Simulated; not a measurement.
# SiPNH4F: results and run times by method

SiPNH4F (SMILES [NH]P[SiH2]F) has 8 atoms, and is taken here as neutral and with spin multiplicity 2. A run at the r²SCAN-D4/def2-SVP level (84 basis functions) needed 1.9 s, on 1 thread of an AMD EPYC 9R45 (Zen 5).

Neighbour distances include: Si–P 2.27 Å, Si–F 1.61 Å, P–N 1.58 Å, P–H 1.40 Å. Single points, computed with an electronic-structure code. Settings: unrestricted. Each run used 1 thread of an AMD EPYC 9R45 (Zen 5).
- r²SCAN-D4 (def2-SVP, 84 functions; no search from other starts): 1.9 s; energy −787.39006 hartree
- HF (STO-3G, 32 functions): 0.20 s; energy −776.57310 hartree

No ratio is drawn from the two times, since the runs differ in settings.

The r²SCAN-D4/def2-SVP run was launched with `dft run input.yaml --threads 1 --pin off --max-ram 2610MiB --events-out events.jsonl --progress --plain --runs-dir runs`.

Each time is the wall time of a single run on a shared host, where other jobs can slow it. The times of the program are those of a development build of December 2026. Unless noted, its times include a search for a lower state from other starts. The results hold for the settings shown, and need not be converged.
